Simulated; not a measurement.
# C2H9NSSi2: results and run times by method

C2H9NSSi2 (SMILES CC(=S)N[SiH2][SiH3]) has 15 atoms, and is taken here as neutral and with spin multiplicity 1. A run at the r²SCAN-D4/def2-SVP level (141 basis functions) took 2.1 s, on 4 threads of an Arm Neoverse V2. Every run below took under ten seconds.

Neighbour distances include: Si–Si 2.31 Å, C–S 1.65 Å, Si–N 1.77 Å, C–N 1.33 Å. Single points, run with an electronic-structure code. Each one ran with 4 threads of an Arm Neoverse V2.
- r²SCAN-D4 (def2-SVP, 141 functions; no search from other starts): 2.1 s; energy −1113.01427 hartree
- HF (STO-3G, 51 functions): 0.20 s; energy −1098.17716 hartree

No cost ratio is given, since the runs differ in settings.

The r²SCAN-D4/def2-SVP run was launched with `dft run input.yaml --threads 4 --pin off --max-ram 7830MiB --events-out events.jsonl --progress --plain --runs-dir runs`.

Each time is the wall time of a single run on a shared host, where other jobs can slow it. The times of the program are those of a development build of December 2026. Unless noted, its times include a search for a lower state from other starts. Results belong to these settings; their convergence is not shown here.
